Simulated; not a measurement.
# How long does PBE0 take for Si2NH9O2?

Si2NH9O2 has 14 atoms, and is taken here as neutral and with spin multiplicity 1. A geometry optimisation at the PBE0-D4/def2-SVP level (123 basis functions) needed 53 s, on 4 threads of an Arm Neoverse V1.

Neighbour distances at the start include: Si–O 1.67 to 1.68 Å, Si–N 1.71 Å, Si–H 1.48 to 1.50 Å, O–H 0.96 to 0.98 Å. No bond of normal length joins SiNH5O and SiH4O, which come within 2.20 Å. Geometry optimisation, computed with an electronic-structure code. Settings: def2-SVP (123 functions). PBE0-D4 took 53 s on 4 threads of an Arm Neoverse V1. Result: energy −788.88277 hartree, dipole 3.04 D.

Neighbour distances at the start include: Si–O 1.69 to 1.74 Å, Si–N 1.73 Å, Si–H 1.49 to 1.51 Å, O–H 0.97 Å. No bond of normal length joins SiNH5O and SiH4O, which come within 2.26 Å. Geometry optimisation, computed with an electronic-structure code. Settings: def2-SVP (123 functions); unrestricted. PBE took 73 s on 4 threads of an Arm Neoverse N1. Result: energy −788.80261 hartree, dipole 2.80 D.

The PBE0-D4 run was launched with `dft run input.yaml --threads 4 --pin off --max-ram 5120MiB --backend cpu --events-out ev --progress --plain --runs-dir out`.

Each time is the wall time of a single run on a host shared with other jobs, which makes it rough. The times of the program are those of a development build of December 2026. Unless noted, its times include a search for a lower state from other starts. The results hold for the settings shown, and need not be converged.
